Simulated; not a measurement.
# VGe64 at 2 levels of theory: results, times and hardware

The system is a supercell of composition VGe64 with a charge of +1 per cell. A run at the HSE06 level (65 atoms, 1×1×1 shifted k mesh) finished in 86 s, on one NVIDIA GB300 GPU and 8 threads of an Arm Neoverse V2. Every run below took under five minutes.

Cell: 65 atoms, edges of 11.351 Å, angles of 90°, 22.50 Å³ per atom. Single point with forces, populations and analysis of states, run with an electronic-structure code. Settings: plane waves to 420 eV with PAW; a 1×1×1 shifted k mesh; no spin polarisation; symmetry off. HSE06 took 86 s on one NVIDIA GB300 GPU and 8 threads of an Arm Neoverse V2. Result: largest force 0.304 eV/Å.

At one k point in this cell, the results of HSE06 may be off.

Starting cell: 65 atoms, edges of 11.351 Å, angles of 90°, 22.50 Å³ per atom. Its atoms' positions may differ from those above. Relaxation of the atoms, run with an electronic-structure code. Further output: populations. Settings: plane waves to 420 eV with PAW; a 1×1×1 shifted k mesh; spin-polarised; symmetry off. PBEsol took 15 s on one NVIDIA GB300 GPU and 8 threads of an Arm Neoverse V2. Result: gap 0.11 eV, net moment 2.01 μB.

The HSE06 run was launched with `dft run in.yaml --threads 8 --pin off --max-ram 118750MiB --runs-dir r --events-out ev --progress --plain --backend cuda --devices 0,`.

Times are wall-clock times, each measured once on a shared host, where other jobs can slow it. Other jobs may have used the GPU too. The program was a development build of December 2026, and later builds may differ in speed. With spin, its times can include a search for a lower state. Gaps lie between the cell's highest filled and lowest empty level on the k mesh. The results hold for the settings shown, and need not be converged.
